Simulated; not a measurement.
# Ge11N16H: results and run times by method

The system is a supercell of composition Ge11N16H with a charge of −2 per cell. A run at the PBE0 level (28 atoms, 1×1×1 shifted k mesh) took 73 s, on 8 threads of an AMD EPYC 7R43 (Zen 3), building on an earlier run. Every run below took under five minutes.

Cell: 28 atoms, edges of 8.131, 8.131 and 6.229 Å, angles of 90°, 90° and 120°, 12.74 Å³ per atom. Single points with forces, run with an electronic-structure code. Settings: plane waves to 420 eV with PAW (an earlier set); a 1×1×1 shifted k mesh; spin-polarised; total moment held. Each one ran with 8 threads of an AMD EPYC 7R43 (Zen 3).

| Method | Gap (eV) | Largest force (eV/Å) | Net moment (μB) | Wall time | Notes |
| --- | --- | --- | --- | --- | --- |
| PBE | 0.46 | 2.430 | 1.00 | 4.7 s |  |
| PBE0 | 2.23 | 2.708 | 1.00 | 73 s | started from an earlier run |

No cost ratio is given, since the runs differ in settings. From PBE to PBE0 the gap goes from 0.46 to 2.23 eV. At one k point in this cell, the results of PBE0 may be off. The forces show that the atoms are well away from equilibrium.

The PBE0 run was launched with `dft run input.yaml --threads 8 --pin off --max-ram 18841MiB --backend cpu --events-out ev --progress --plain --runs-dir out`.

Times are wall-clock times, each measured once on a host shared with other jobs, which makes it rough. The times of the program are those of a development build of December 2026. With spin, its times can include a search for a lower state. Gaps lie between the cell's highest filled and lowest empty level on the k mesh. The 1×1×1 mesh is coarse, and a denser one would cost more. Results belong to these settings; their convergence is not shown here.
